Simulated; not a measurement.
AlNH3 at 11 levels of theory: results, times and hardware

AlNH3 has 5 atoms, and is taken here with a charge of −1 and with spin multiplicity 1. A run at the CCSD(T)/def2-TZVPP level (115 basis functions) took 5.1 s, on 1 thread of an Arm Neoverse V2.

Neighbour distances: Al–N 1.86 Å, Al–H 1.72 Å, N–H 1.02 Å. Single points, run with an electronic-structure code. Settings: def2-TZVPP (115 functions). Hardware for each run: 1 thread of an Arm Neoverse V2.

Method   Energy (hartree)  Correlation energy (hartree)  Wall time  Notes
BLYP     −299.00931        –                             1.3 s
PBE      −298.81809        –                             1.2 s
r²SCAN   −298.96304        –                             2.7 s
HF       −298.13055        –                             0.56 s
B3LYP    −299.05528        –                             1.5 s
PBE0-D4  −298.84525        –                             1.6 s
ωB97M-V  −298.97957        –                             6.0 s
B2PLYP   −298.86142        –                             2.5 s      6 frozen orbitals
MP2      −298.44243        −0.31188                      0.96 s     6 frozen orbitals
RPA@PBE  −298.64815        −0.54188                      2.4 s      6 frozen orbitals
CCSD(T)  −298.48004        −0.34949                      5.1 s      6 frozen orbitals

At the same numerical settings on the same kind of machine, r²SCAN took about 2.2 times as long as PBE, ωB97M-V about 5.1 times and B2PLYP about 2.1 times. No ratio to PBE is drawn for MP2, RPA@PBE or CCSD(T), because of different settings or a very short run. MP2 gives 89 % of the correlation energy of CCSD(T).

The CCSD(T) run was launched with:
    dft run job.yaml --threads 1 --pin off --max-ram 3480MiB --events-out events.jsonl --progress --plain --runs-dir runs

Times are wall-clock times, each measured once on a shared host, where other jobs can slow it. The program was a development build of December 2026, and later builds may differ in speed. Unless noted, its times include a search for a lower state from other starts. The results hold for the settings shown, and need not be converged.
